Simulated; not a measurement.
The cost of calculations on CH6AlMgSi

CH6AlMgSi has 10 atoms, and is taken here as neutral and with spin multiplicity 2. A run at the r²SCAN-D4/def2-SVP level (98 basis functions) finished in 12 s, on 2 threads of an Intel Xeon at 2.5 GHz (Skylake/Cascade Lake). Every run below took under a minute.

Neighbour distances include: Al–Si 2.47 Å, Mg–Si 3.14 Å, Mg–Al 2.86 Å, Si–C 1.83 Å. Single points, computed with an electronic-structure code. Settings: unrestricted. Each run used 2 threads of an Intel Xeon at 2.5 GHz (Skylake/Cascade Lake).

Method     Basis                    Energy (hartree)  Wall time  Notes
r²SCAN-D4  def2-SVP (98 functions)  −773.26624        12 s       no search from other starts
HF         STO-3G (38 functions)    −762.48001        3.3 s

No cost ratio is given, since the runs differ in settings. ⟨S²⟩ of the unrestricted determinant reaches 1.15, against 0.75 for a pure spin state. A busy host probably lengthened the run of HF/STO-3G.

The r²SCAN-D4/def2-SVP run was launched with:
    dft run input.yaml --threads 2 --pin off --max-ram 4350MiB --events-out events.jsonl --progress --plain --runs-dir runs

Times are wall-clock times, each measured once on a shared host, where other jobs can slow it. The times of the program are those of a development build of December 2026. Unless noted, its times include a search for a lower state from other starts. The results hold for the settings shown, and need not be converged.
